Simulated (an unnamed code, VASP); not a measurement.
# TlBiTe3: results and run times by method

The system is a crystal of composition TlBiTe3. A relaxation of cell and atoms at the r²SCAN+rVV10 level (10 atoms, 4×4×4 k mesh) took 56 s in the unnamed code, on 4 threads of an Intel Xeon 6975P-C (Granite Rapids).

Starting cell: 10 atoms, space group I4/mcm, edges of 8.306 Å, angles of 124.2°, 124.2° and 82.9°, 37.65 Å³ per atom. Relaxation of cell and atoms, computed with the unnamed code. Settings: plane waves to 500 eV with PAW; a 4×4×4 k mesh; no spin polarisation. r²SCAN+rVV10 took 56 s on 4 threads of an Intel Xeon 6975P-C (Granite Rapids). Result: relaxed volume 38.40 Å³/atom, no gap.

The cell is the same as at the start above. Single point with forces, stress and fields on a grid, computed with VASP 6.6.1. Settings: plane waves to 500 eV with PAW (Bi_d, Te, Tl_d); a 4×4×4 k mesh; no spin polarisation; PBEsol with 1 MPI rank on an Intel Xeon (Emerald Rapids). Result: no gap, pressure 0.0 GPa, largest force 0.016 eV/Å.

The r²SCAN+rVV10 run was launched with `dft run input.yaml --threads 4 --pin off --max-ram 4608MiB --backend cpu --events-out ev --progress --plain --runs-dir out`.

Each time is the wall time of a single run on a shared host, where other jobs can slow it. The unnamed code was a development build of December 2026, and later builds may differ in speed. Results belong to these settings; their convergence is not shown here.
